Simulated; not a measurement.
# Cu2In: results and run times by method

The system is a crystal of composition Cu2In. A relaxation of cell and atoms at the r²SCAN level (6 atoms, 6×6×4 k mesh) needed 1.8 min, on 1 thread of an Arm Neoverse V2. Every run below took under five minutes.

Starting cell: 6 atoms, space group P6_3/mmc, edges of 4.294, 4.294 and 5.233 Å, angles of 90°, 90° and 120°, 13.93 Å³ per atom. Relaxations of cell and atoms, run with an electronic-structure code. Settings: no spin polarisation.
- PBE (plane waves to 420 eV with PAW; 6×6×4 mesh): 52 s on 1 thread of an Intel Xeon at 2.7 GHz; relaxed volume 15.54 Å³/atom, no gap
- PBEsol (plane waves to 420 eV with PAW; 12×12×8 mesh): 2.2 min on 1 thread of an Arm Neoverse V2; relaxed volume 14.65 Å³/atom, no gap
- r²SCAN (plane waves to 500 eV with PAW; 6×6×4 mesh): 1.8 min on 1 thread of an Arm Neoverse V2; relaxed volume 14.86 Å³/atom, no gap
- r²SCAN (plane waves to 500 eV with PAW (an earlier set); 9×9×6 mesh): 46 s on 2 threads of an Intel Xeon 6975P-C (Granite Rapids); relaxed volume 14.89 Å³/atom, no gap

No ratio to PBE is drawn for r²SCAN (6×6×4 mesh) or r²SCAN (9×9×6 mesh), since the runs differ in hardware and settings.

The r²SCAN (6×6×4 mesh) run was launched with `dft run input.yaml --threads 1 --pin off --max-ram 2560MiB --backend cpu --events-out ev --progress --plain --runs-dir out`.

Each time is the wall time of a single run on a shared host, where other jobs can slow it. The times of the program are those of a development build of December 2026. Results belong to these settings; their convergence is not shown here.
